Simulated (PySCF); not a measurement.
# The cost of calculations on C5H9B

C5H9B (SMILES C=CBC(=C)C) has 15 atoms, and is taken here as neutral and with spin multiplicity 1. An NMR calculation at the PBE0/pcSseg-1 level (147 basis functions) took 29 s in PySCF, on 1 thread of an Arm Neoverse N1. Every run below took under five minutes.

Neighbour distances: C–C 1.33 to 1.51 Å, B–C 1.55 to 1.56 Å, C–H 1.08 to 1.09 Å, B–H 1.17 Å. NMR calculations, run with PySCF 2.14.0 (with in-house routines). Settings: pcSseg-1 (147 functions); density fitting.

| Method | Mean C shielding (ppm) | Mean H shielding (ppm) | HOMO–LUMO gap (eV) | Wall time | Hardware | Notes |
| --- | --- | --- | --- | --- | --- | --- |
| BLYP | 47.5 | 26.65 | 3.57 | 70 s | 1 thread, Intel Xeon at 2.5 GHz |  |
| PBE0 | 56.2 | 26.45 | 5.51 | 29 s | 1 thread, Arm Neoverse N1 | also field gradients and fields on a grid |

No cost ratio is given, since the runs differ in hardware and settings.

Each time is the wall time of a single run on a host shared with other jobs, which makes it rough. Results belong to these settings; their convergence is not shown here.
